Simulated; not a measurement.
# AlSiH5S2: results and run times by method

AlSiH5S2 (SMILES [SiH3][S][AlH][SH]) has 9 atoms, and is taken here as neutral and with spin multiplicity 1. A run at the CCSD(T)/def2-TZVPP level (238 basis functions) took 1.8 min, on 2 threads of an Arm Neoverse V1. Every run below took under five minutes.

Neighbour distances include: Si–S 2.13 Å, Al–S 2.18 Å, S–H 1.34 Å, Si–H 1.48 to 1.49 Å. Single points, computed with an electronic-structure code. Each run used 2 threads of an Arm Neoverse V1.

| Method | Basis | Energy (hartree) | Correlation energy (hartree) | HOMO–LUMO gap (eV) | Dipole (D) | Wall time | Notes |
| --- | --- | --- | --- | --- | --- | --- | --- |
| BLYP-D4 | def2-TZVPP (238 functions) | −1331.46436 | – | 4.61 | – | 3.6 s |  |
| revPBE-D4 | def2-TZVPP (238 functions) | −1331.22182 | – | 4.70 | – | 3.4 s |  |
| B97M-V | def2-TZVPP (238 functions) | −1331.13244 | – | 5.20 | – | 16 s |  |
| r²SCAN-D4 | def2-TZVPP (238 functions) | −1331.35623 | – | 5.22 | 0.94 | 8.5 s | also forces |
| HF | cc-pVTZ-DK (206 functions) | −1332.19660 | – | – | – | 2.1 s |  |
| HSE06-D4 | def2-TZVPP (238 functions) | −1330.92347 | – | 5.80 | – | 6.5 s |  |
| PBE0-D4 | def2-TZVPP (238 functions) | −1330.95171 | – | 6.56 | – | 6.0 s |  |
| r²SCANh-D4 | def2-TZVPP (238 functions) | −1331.34978 | – | 5.90 | – | 10 s |  |
| B2PLYP | def2-TZVPP (238 functions) | −1330.96573 | – | – | – | 9.5 s | 20 frozen orbitals |
| MP2 | def2-QZVPP (430 functions) | −1329.62657 | −0.60526 | – | – | 29 s | 20 frozen orbitals |
| RPA@PBE | def2-TZVPP (238 functions) | −1329.93806 | −1.01406 | – | – | 7.5 s | 20 frozen orbitals |
| CCSD(T) | def2-TZVPP (238 functions) | −1329.62974 | −0.64673 | – | – | 1.8 min | 20 frozen orbitals |

At the same numerical settings on the same kind of machine, B2PLYP/def2-TZVPP took about 2.6 times as long as BLYP-D4/def2-TZVPP, RPA@PBE/def2-TZVPP about 2.1 times and CCSD(T)/def2-TZVPP about 30 times. No ratio to BLYP-D4/def2-TZVPP is drawn for r²SCAN-D4/def2-TZVPP or MP2/def2-QZVPP, since the runs differ in settings.

The CCSD(T)/def2-TZVPP run was launched with `dft run in.yaml --threads 2 --pin off --events-out ev --progress --plain --max-ram 4352MiB`.

Each time is the wall time of a single run on a host shared with other jobs, which makes it rough. The program was a development build of December 2026, and later builds may differ in speed. Unless noted, its times include a search for a lower state from other starts. The results hold for the settings shown, and need not be converged.
